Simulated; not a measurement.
# Timings for HgGaS2: PBE and r²SCAN

The system is a crystal of composition HgGaS2. A run at the r²SCAN level (8 atoms, 8×8×4 k mesh) needed 5.5 min, on 1 thread of an AMD EPYC 9R45 (Zen 5). Every run below took under ten minutes.

Cell: 8 atoms, space group Cm, edges of 6.658, 6.658 and 8.914 Å, angles of 109.5°, 109.5° and 33.3°, 25.39 Å³ per atom. Single points, computed with an electronic-structure code. Settings: an 8×8×4 k mesh; no spin polarisation. Each run used 1 thread of an AMD EPYC 9R45 (Zen 5).

| Method | Basis | Gap (eV) | Pressure (GPa) | Largest force (eV/Å) | Wall time | Notes |
| --- | --- | --- | --- | --- | --- | --- |
| PBE | PAW, 420 eV | 0.97 | – | – | 31 s | started from an earlier run; also analysis of states |
| r²SCAN | PAW, 500 eV | 1.33 | −2.0 | 0.262 | 5.5 min | also forces, stress, bands on a path, DOS, Bader charges, populations and fields on a grid |

No cost ratio is given, since the runs differ in settings.

The r²SCAN run was launched with `dft run input.yaml --threads 1 --pin off --max-ram 2560MiB --backend cpu --events-out ev --progress --plain --runs-dir out`.

Times are wall-clock times, each measured once on a host shared with other jobs, which makes it rough. The program was a development build of December 2026, and later builds may differ in speed. Gaps are read on the k mesh, which can miss the band edges. The results hold for the settings shown, and need not be converged.
